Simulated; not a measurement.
# CH7AlO2: results and run times by method

CH7AlO2 has 11 atoms, and is taken here as neutral and with spin multiplicity 1. A run at the CCSD(T)/def2-TZVPP level (233 basis functions) finished in 89 s, on 4 threads of an Arm Neoverse V1. Every run below took under five minutes.

Neighbour distances include: Al–O 1.70 Å, Al–C 1.94 Å, O–H 0.95 to 0.96 Å, C–H 1.09 Å. No bond of normal length joins CH5AlO2 and H2, which come within 2.55 Å. The geometry need not be a minimum. Single points, run with an electronic-structure code. Each one ran with 4 threads of an Arm Neoverse V1.

| Method | Basis | Energy (hartree) | Correlation energy (hartree) | HOMO–LUMO gap (eV) | Wall time | Notes |
| --- | --- | --- | --- | --- | --- | --- |
| LDA | def2-TZVPP (233 functions) | −432.83726 | – | – | 0.90 s |  |
| PBE-D4 | def2-TZVPP (233 functions) | −435.03194 | – | – | 1.4 s |  |
| B97M-V | def2-TZVPP (233 functions) | −435.28583 | – | – | 8.0 s |  |
| r²SCAN-D4 | def2-TZVPP (233 functions) | −435.26706 | – | – | 3.3 s |  |
| HF | STO-3G (31 functions) | −428.20863 | – | – | 0.10 s |  |
| B3LYP-D4 | def2-TZVPP (233 functions) | −435.43641 | – | – | 1.9 s |  |
| PBE0-D4 | def2-TZVPP (233 functions) | −435.06379 | – | 8.53 | 2.4 s |  |
| ωB97M-V | def2-TZVPP (233 functions) | −435.29547 | – | – | 6.5 s |  |
| PBE-QIDH | def2-TZVPP (233 functions) | −434.95204 | – | – | 4.0 s | 8 frozen orbitals |
| MP2 | def2-QZVPP (451 functions) | −434.63539 | −0.83647 | – | 15 s | 8 frozen orbitals |
| RPA@PBE | def2-TZVPP (233 functions) | −434.99001 | −1.25446 | – | 5.5 s | 8 frozen orbitals |
| CCSD(T) | def2-TZVPP (233 functions) | −434.61455 | −0.83323 | – | 89 s | 8 frozen orbitals |

At the same numerical settings on the same kind of machine, PBE-QIDH/def2-TZVPP took about 2.7 times as long as PBE-D4/def2-TZVPP, RPA@PBE/def2-TZVPP about 3.8 times and CCSD(T)/def2-TZVPP about 61 times. No ratio to PBE-D4/def2-TZVPP is drawn for MP2/def2-QZVPP, since the runs differ in settings.

The CCSD(T)/def2-TZVPP run was launched with `dft run in.yaml --threads 4 --pin off --events-out ev --progress --plain --max-ram 9574MiB`.

Times are wall-clock times, each measured once on a shared host, where other jobs can slow it. The times of the program are those of a development build of December 2026. Unless noted, its times include a search for a lower state from other starts. Results belong to these settings; their convergence is not shown here.
